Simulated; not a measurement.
# Timings for C2H7FSi: PBE, CCSD(T) and more

C2H7FSi has 11 atoms, and is taken here as neutral and with spin multiplicity 1. A run at the CCSD(T)/def2-TZVPP level (233 basis functions) took 97 s, on 4 threads of an Arm Neoverse V1.

Neighbour distances: Si–C 1.88 Å, F–H 0.95 Å, C–H 1.09 to 1.10 Å. No bond of normal length joins C2H6Si and HF, which come within 2.29 Å. Single points, run with an electronic-structure code. Each run used 4 threads of an Arm Neoverse V1.

| Method | Basis | Energy (hartree) | Correlation energy (hartree) | HOMO–LUMO gap (eV) | Wall time | Notes |
| --- | --- | --- | --- | --- | --- | --- |
| BLYP-D4 | def2-TZVPP (233 functions) | −469.76335 | – | – | 1.8 s |  |
| PBE-D4 | def2-TZVPP (233 functions) | −469.45198 | – | – | 1.8 s |  |
| B97M-V | def2-TZVPP (233 functions) | −469.69551 | – | – | 7.5 s |  |
| r²SCAN-D4 | def2-TZVPP (233 functions) | −469.68369 | – | – | 3.4 s |  |
| HF | STO-3G (31 functions) | −462.44150 | – | – | 0.10 s |  |
| B3LYP-D4 | def2-TZVPP (233 functions) | −469.84984 | – | – | 2.1 s |  |
| PBE0-D4 | def2-TZVPP (233 functions) | −469.49304 | – | 4.11 | 2.2 s |  |
| ωB97M-V | def2-TZVPP (233 functions) | −469.70600 | – | – | 6.5 s |  |
| B2PLYP | def2-TZVPP (233 functions) | −469.55324 | – | – | 4.6 s | 8 frozen orbitals |
| MP2 | def2-QZVPP (451 functions) | −469.03567 | −0.79511 | – | 18 s | 8 frozen orbitals |
| RPA@PBE | def2-TZVPP (233 functions) | −469.41026 | −1.23065 | – | 5.5 s | 8 frozen orbitals |
| CCSD(T) | def2-TZVPP (233 functions) | −469.03301 | −0.80972 | – | 97 s | 8 frozen orbitals |

On like hardware and at like settings, B2PLYP/def2-TZVPP took about 2.6 times as long as PBE-D4/def2-TZVPP, RPA@PBE/def2-TZVPP about 3.1 times and CCSD(T)/def2-TZVPP about 55 times. No ratio to PBE-D4/def2-TZVPP is drawn for MP2/def2-QZVPP, since the runs differ in settings.

The CCSD(T)/def2-TZVPP run was launched with `dft run in.yaml --threads 4 --pin off --events-out ev --progress --plain --max-ram 9574MiB`.

Times are wall-clock times, each measured once on a shared host, where other jobs can slow it. The program was a development build of December 2026, and later builds may differ in speed. Unless noted, its times include a search for a lower state from other starts. Results belong to these settings; their convergence is not shown here.
